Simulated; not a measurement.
# The cost of calculations on W2Si

The system is a crystal of composition W2Si. A run at the r²SCAN level (6 atoms, 10×10×4 k mesh) finished in 29 s, on 1 thread of an Arm Neoverse V1. Every run below took under five minutes.

Cell: 6 atoms, space group P4/nmm, edges of 3.201, 3.201 and 8.734 Å, angles of 90°, 14.91 Å³ per atom. Single points with forces and stress, computed with an electronic-structure code. Settings: a 10×10×4 k mesh; no spin polarisation. Each one ran with 1 thread of an Arm Neoverse V1.
- PBE (plane waves to 420 eV with PAW; also bands on a path, DOS, Bader charges, populations and fields on a grid): 1.8 min; no gap, pressure 0.0 GPa, largest force 0.008 eV/Å
- r²SCAN (plane waves to 500 eV with PAW): 29 s; no gap, pressure −4.5 GPa, largest force 0.083 eV/Å

No ratio is drawn from the two times, since the runs differ in settings.

The r²SCAN run was launched with `dft run input.yaml --threads 1 --pin off --max-ram 2560MiB --backend cpu --events-out ev --progress --plain --runs-dir out`.

Each time is the wall time of a single run on a host shared with other jobs, which makes it rough. The program was a development build of December 2026, and later builds may differ in speed. The results hold for the settings shown, and need not be converged.
